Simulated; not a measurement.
# Timings for CH9NSbSi: HF and r²SCAN

CH9NSbSi (SMILES [CH3][SbH][SiH2][NH3+]) has 13 atoms, and is taken here with a charge of +1 and with spin multiplicity 1. A run at the r²SCAN-D4/def2-SVP level (117 basis functions) took 2.0 s, on 2 threads of an Arm Neoverse V2. Every run below took under ten seconds.

Neighbour distances include: Si–Sb 2.62 Å, C–Sb 2.17 Å, Si–N 2.00 Å, Sb–H 1.72 Å. Single points, computed with an electronic-structure code. Hardware for each run: 2 threads of an Arm Neoverse V2.

| Method | Basis | Energy (hartree) | Wall time | Notes |
| --- | --- | --- | --- | --- |
| r²SCAN-D4 | def2-SVP (117 functions) | −627.62868 | 2.0 s | no search from other starts; core potential |
| HF | STO-3G (55 functions) | −6633.25509 | 0.38 s |  |

No cost ratio is given, since the runs differ in settings.

The r²SCAN-D4/def2-SVP run was launched with `dft run input.yaml --threads 2 --pin off --max-ram 4350MiB --events-out events.jsonl --progress --plain --runs-dir runs`.

Times are wall-clock times, each measured once on a host shared with other jobs, which makes it rough. The program was a development build of December 2026, and later builds may differ in speed. Unless noted, its times include a search for a lower state from other starts. Results belong to these settings; their convergence is not shown here.
